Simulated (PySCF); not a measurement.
# Timings for C3N3Sm: BP86 and ωB97X

C3N3Sm has 7 atoms, and is taken here with a charge of −1 and with spin multiplicity 1. A run at the ωB97X level (115 basis functions) took 7.0 s in PySCF, on 2 threads of an Arm Neoverse V2, building on an earlier run. Every run below took under ten seconds.

Neighbour distances: Sm–N 2.48 Å, C–N 1.18 Å. Single points with forces, run with PySCF 2.14.0. Settings: Sm lcecp-0-SVP with ECP52, N def2-SVP, C def2-SVP (115 functions); density fitting; 6 f electrons in the core, outside the multiplicity; started from an earlier run. Each one ran with 2 threads of an Arm Neoverse V2.
- BP86: 5.4 s; energy −307.36789 hartree, HOMO–LUMO gap 4.08 eV
- ωB97X: 7.0 s; energy −307.25846 hartree, HOMO–LUMO gap 10.19 eV

No ratio is drawn from the two times, because of a start from an earlier run.

The ωB97X run was launched with `OMP_NUM_THREADS=2 python run.py`.

Times are wall-clock times, each measured once on a host shared with other jobs, which makes it rough. The results hold for the settings shown, and need not be converged.
